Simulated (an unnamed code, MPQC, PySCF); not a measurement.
# The cost of calculations on GaH2F

GaH2F has 4 atoms, and is taken here as neutral and with spin multiplicity 1. A run at the CCSD(T)/def2-TZVPP level (107 basis functions) needed 1.4 s in the unnamed code, on 4 threads of an Arm Neoverse V1, building on an earlier run.

Neighbour distances: Ga–F 1.76 Å, Ga–H 1.56 Å. Single points, computed with the unnamed code. Settings: no search from other starts; started from an earlier run. Each one ran with 4 threads of an Arm Neoverse V1.

| Method | Basis | Energy (hartree) | Correlation energy (hartree) | HOMO–LUMO gap (eV) | Wall time | Notes |
| --- | --- | --- | --- | --- | --- | --- |
| LDA | def2-TZVP (91 functions) | −2022.28026 | – | 4.95 | 0.30 s |  |
| PBE-D4 | def2-TZVP (91 functions) | −2025.57688 | – | 5.12 | 0.35 s |  |
| r²SCAN-D4 | def2-TZVP (91 functions) | −2025.91522 | – | 5.82 | 0.95 s |  |
| HF | def2-TZVP (91 functions) | −2023.92521 | – | 13.35 | 0.25 s |  |
| B3LYP-D4 | def2-TZVP (91 functions) | −2026.02586 | – | 6.85 | 0.50 s |  |
| BHLYP-D4 | def2-TZVP (91 functions) | −2025.90759 | – | 9.35 | 0.50 s |  |
| ωB97X-V | def2-TZVP (91 functions) | −2025.75700 | – | 11.73 | 1.1 s |  |
| PBE-QIDH | def2-TZVP (91 functions) | −2025.26633 | – | – | 0.80 s | 10 frozen orbitals |
| MP2 | def2-TZVP (91 functions) | −2024.40439 | −0.47916 | – | 0.35 s | 10 frozen orbitals |
| RPA@PBE | def2-TZVP (91 functions) | −2024.62045 | −0.74160 | – | 0.70 s | 10 frozen orbitals |
| CCSD(T) | def2-TZVPP (107 functions) | −2024.43126 | −0.50571 | – | 1.4 s | 10 frozen orbitals |

No ratio to PBE-D4/def2-TZVP is drawn for the higher levels, because of different settings or a start from an earlier run.

Another geometry was used too. Neighbour distances: Ga–F 1.73 Å, Ga–H 1.54 Å. The geometry need not be a minimum. Single points, computed with PySCF 2.14.0. Hardware for each run: 1 thread of an Arm Neoverse V2.

| Method | Basis | Energy (hartree) | Correlation energy (hartree) | HOMO–LUMO gap (eV) | Dipole (D) | Notes |
| --- | --- | --- | --- | --- | --- | --- |
| HCTH147 | ma-def2-SVP (58 functions) | −2026.58575 | – | 5.29 | 2.14 | density fitting with def2-universal-jkfit |
| MVS | def2-TZVPP (107 functions) | −2025.94353 | – | 6.36 | 1.91 | Coulomb fitting set; also forces |
| B3LYP | STO-3G (25 functions) | −2001.78780 | – | 2.34 | 0.26 |  |
| B2PLYP | STO-3G (25 functions) | −2001.33988 | – | – | – | 10 frozen orbitals |
| MP2 | STO-3G (25 functions) | −2000.13150 | −0.07029 | – | – | 10 frozen orbitals |
| CISD | STO-3G (25 functions) | −2000.15195 | −0.09074 | – | – | 10 frozen orbitals |

With matching settings and hardware, B2PLYP/STO-3G took about as long as B3LYP/STO-3G. No ratio to B3LYP/STO-3G is drawn for MP2/STO-3G or CISD/STO-3G, because of a very short run.

The geometry is the same as just above. Single points, run with the unnamed code. Settings: STO-3G (25 functions). Each run used 1 thread of an Arm Neoverse V1.

| Method | Energy (hartree) | Wall time | Notes |
| --- | --- | --- | --- |
| PBE | −2001.37051 | 2.5 s |  |
| full CI | −2000.19603 | 32 s | 10 frozen orbitals |

No ratio is drawn from the two times, because of searches for a lower state.

The geometry is the same as just above. Single points, run with MPQC 2.3.1. Settings: started from an earlier run.

| Method | Basis | Energy (hartree) | Correlation energy (hartree) | HOMO–LUMO gap (eV) | Hardware | Notes |
| --- | --- | --- | --- | --- | --- | --- |
| BP86 | pc-1 (51 functions) | −2026.09948 | – | 5.18 | 1 thread, AMD EPYC 9R14 (Zen 4) |  |
| HF | def2-SVP (56 functions) | −2023.54719 | – | 13.44 | 1 thread, Arm Neoverse V2 | also forces |
| PBE0 | def2-SVP (56 functions) | −2025.23982 | – | 7.33 | 1 thread, Arm Neoverse V2 | also forces |
| MP2 | 6-31G* (50 functions) | −2024.03474 | −0.44901 | – | 1 thread, AMD EPYC 9R14 (Zen 4) |  |

No ratio to BP86/pc-1 is drawn for PBE0/def2-SVP or MP2/6-31G*, since the runs differ in hardware or settings.

The CCSD(T)/def2-TZVPP run was launched with `dft run in.yaml --threads 4 --pin off --events-out ev --progress --plain --max-ram 3916MiB`.

Each time is the wall time of a single run on a host shared with other jobs, which makes it rough. The unnamed code was a development build of December 2026, and later builds may differ in speed. Unless noted, its times include a search for a lower state from other starts. Results belong to these settings; their convergence is not shown here.
